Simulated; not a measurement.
# How long does r²SCAN take for C2H4BFN?

C2H4BFN (SMILES N=C=C[BH2-]F) has 9 atoms, and is taken here with a charge of −1 and with spin multiplicity 1. A run at the r²SCAN-D4/def2-SVPD level (135 basis functions) needed 5.1 s, on 2 threads of an AMD EPYC (Zen 3). Every run below took under ten seconds.

Neighbour distances include: B–F 1.44 Å, C–N 1.25 Å, C–C 1.28 Å, B–C 1.66 Å. Single points, run with an electronic-structure code. Hardware for each run: 2 threads of an AMD EPYC (Zen 3).
- r²SCAN-D4 (def2-SVPD, 135 functions; no search from other starts): 5.1 s; energy −257.78880 hartree
- HF (STO-3G, 29 functions): 0.54 s; energy −253.12567 hartree

No cost ratio is given, since the runs differ in settings.

The r²SCAN-D4/def2-SVPD run was launched with `dft run input.yaml --threads 2 --pin off --max-ram 4350MiB --events-out events.jsonl --progress --plain --runs-dir runs`.

Times are wall-clock times, each measured once on a shared host, where other jobs can slow it. The times of the program are those of a development build of December 2026. Unless noted, its times include a search for a lower state from other starts. The results hold for the settings shown, and need not be converged.
